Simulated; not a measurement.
# Al24BO36Cl3 at 3 levels of theory: results, times and hardware

The system is a slab of composition Al24BO36Cl3. A run at the HSE06-D3(BJ) level (64 atoms, 1×1×1 k mesh) finished in 17 s, on one NVIDIA H100 GPU and 4 threads of an AMD EPYC 7R13 (Zen 3). Every run below took under a minute.

Cell: 64 atoms, edges of 9.518, 9.518 and 21.506 Å, angles of 90°, 90° and 120°. Single points, computed with an electronic-structure code. Settings: a 1×1×1 k mesh; no spin polarisation. Each one ran with one NVIDIA H100 GPU and 4 threads of an AMD EPYC 7R13 (Zen 3).
- PBE-D3(BJ) (plane waves to 420 eV with PAW; also forces): 6.3 s; gap 0.65 eV, largest force 6.147 eV/Å
- r²SCAN+rVV10 (plane waves to 500 eV with PAW; also forces): 18 s; gap 0.80 eV, largest force 7.289 eV/Å
- HSE06-D3(BJ) (plane waves to 420 eV with PAW): 17 s; gap 1.65 eV

No ratio to PBE-D3(BJ) is drawn for r²SCAN+rVV10 or HSE06-D3(BJ), since the runs differ in settings. The gap is 1.00 eV wider with HSE06-D3(BJ) than with PBE-D3(BJ). The forces show that the atoms are well away from equilibrium.

Times are wall-clock times, each measured once on a shared host, where other jobs can slow it. Other jobs may have used the GPU too. The times of the program are those of a development build of December 2026. Gaps lie between the cell's highest filled and lowest empty level on the k mesh. The 1×1×1 mesh is coarse, and a denser one would cost more. Results belong to these settings; their convergence is not shown here.
